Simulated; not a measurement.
# MoH3O3F3: results and run times by method

MoH3O3F3 (SMILES [OH][Mo]([OH])([OH])([F])([F])[F]) has 10 atoms, and is taken here as neutral and with spin multiplicity 3, which need not be its ground state. A run at the PBE0/def2-SVPD level (196 basis functions) needed 2.4 min, on 2 threads of an Arm Neoverse V1. Every run below took under five minutes.

Neighbour distances: Mo–F 1.74 to 1.93 Å, Mo–O 1.71 to 2.00 Å, O–H 0.96 to 0.97 Å. Single points, run with an electronic-structure code. Settings: unrestricted. Hardware for each run: 2 threads of an Arm Neoverse V1.
- r²SCAN-D4 (def2-SVP, 130 functions; no search from other starts; core potential): 11 s; energy −594.67612 hartree
- HF (STO-3G, 60 functions): 31 s; energy −4453.38213 hartree

No cost ratio is given, since the runs differ in settings.

Another geometry was used too. Neighbour distances: Mo–F 1.84 to 1.90 Å, Mo–O 1.84 Å, O–H 0.97 Å. Single point, computed with an electronic-structure code. Settings: def2-SVPD (196 functions); unrestricted; core potential. PBE0 took 2.4 min on 2 threads of an Arm Neoverse V1. Result: energy −594.34766 hartree.

The PBE0/def2-SVPD run was launched with `dft run input.yaml --threads 2 --pin off --max-ram 6090MiB --events-out events.jsonl --progress --plain --runs-dir runs`.

Times are wall-clock times, each measured once on a shared host, where other jobs can slow it. The program was a development build of December 2026, and later builds may differ in speed. Unless noted, its times include a search for a lower state from other starts. The results hold for the settings shown, and need not be converged.
